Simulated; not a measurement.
# What PBE and CCSD(T) cost for C3H3LiS

C3H3LiS has 8 atoms, and is taken here as neutral and with spin multiplicity 1. A run at the CCSD(T)/def2-TZVPP level (196 basis functions) finished in 52 s, on 2 threads of an Intel Xeon Platinum 8259CL (Cascade Lake). Every run below took under a minute.

Neighbour distances include: C–S 1.68 to 1.81 Å, Li–S 2.76 Å, C–C 1.22 Å, Li–C 2.00 to 2.43 Å. Single points, run with an electronic-structure code. Settings: def2-TZVPP (196 functions). Each one ran with 2 threads of an Intel Xeon Platinum 8259CL (Cascade Lake).
- PBE-D4: 2.8 s; energy −521.47338 hartree
- r²SCAN-D4: 4.6 s; energy −521.71127 hartree
- B3LYP-D4: 3.5 s; energy −521.85159 hartree
- PBE0-D4: 3.7 s; energy −521.51439 hartree, HOMO–LUMO gap 4.91 eV
- ωB97M-V: 10 s; energy −521.73509 hartree
- CCSD(T) (8 frozen orbitals): 52 s; energy −521.06254 hartree, correlation energy −0.76344 hartree

At the same numerical settings on the same kind of machine, r²SCAN-D4 took about 1.7 times as long as PBE-D4, ωB97M-V about 3.6 times and CCSD(T) about 19 times.

The CCSD(T) run was launched with `dft run in.yaml --threads 2 --pin off --events-out ev --progress --plain --max-ram 4352MiB`.

Times are wall-clock times, each measured once on a host shared with other jobs, which makes it rough. The times of the program are those of a development build of December 2026. Unless noted, its times include a search for a lower state from other starts. The results hold for the settings shown, and need not be converged.
